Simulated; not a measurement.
The cost of calculations on C6H7NO

C6H7NO (SMILES NC1=CCC(C=O)=C1) has 15 atoms, and is taken here as neutral and with spin multiplicity 1. A run at the CCSD(T)/def2-SVP level (147 basis functions) needed 2.1 min, on 2 threads of an Intel Xeon at 2.5 GHz (Skylake/Cascade Lake).

Neighbour distances include: C–O 1.22 Å, C–N 1.39 Å, C–C 1.36 to 1.50 Å, N–H 1.01 Å. Single points, computed with an electronic-structure code. Each one ran with 2 threads of an Intel Xeon at 2.5 GHz (Skylake/Cascade Lake).

Method   Basis                       Energy (hartree)  Correlation energy (hartree)  Wall time  Notes
MP2      def2-TZVPP (346 functions)  −362.08432        −1.39002                      61 s       8 frozen orbitals
CCSD(T)  def2-SVP (147 functions)    −361.51518        −1.22955                      2.1 min    8 frozen orbitals

No ratio is drawn from the two times, since the runs differ in settings.

Another geometry was used too. Neighbour distances include: C–O 1.21 Å, C–N 1.38 Å, C–C 1.36 to 1.50 Å, N–H 1.01 Å. Single point, computed with an electronic-structure code. Settings: def2-SVP (147 functions); no search from other starts. r²SCAN-D4 took 7.2 s on 2 threads of an Intel Xeon at 2.5 GHz (Skylake/Cascade Lake). Result: energy −362.32241 hartree, HOMO–LUMO gap 2.59 eV.

The CCSD(T)/def2-SVP run was launched with:
    dft run input.yaml --threads 2 --pin off --max-ram 5220MiB --events-out events.jsonl --progress --plain --runs-dir runs

Times are wall-clock times, each measured once on a host shared with other jobs, which makes it rough. The program was a development build of December 2026, and later builds may differ in speed. Unless noted, its times include a search for a lower state from other starts. Results belong to these settings; their convergence is not shown here.
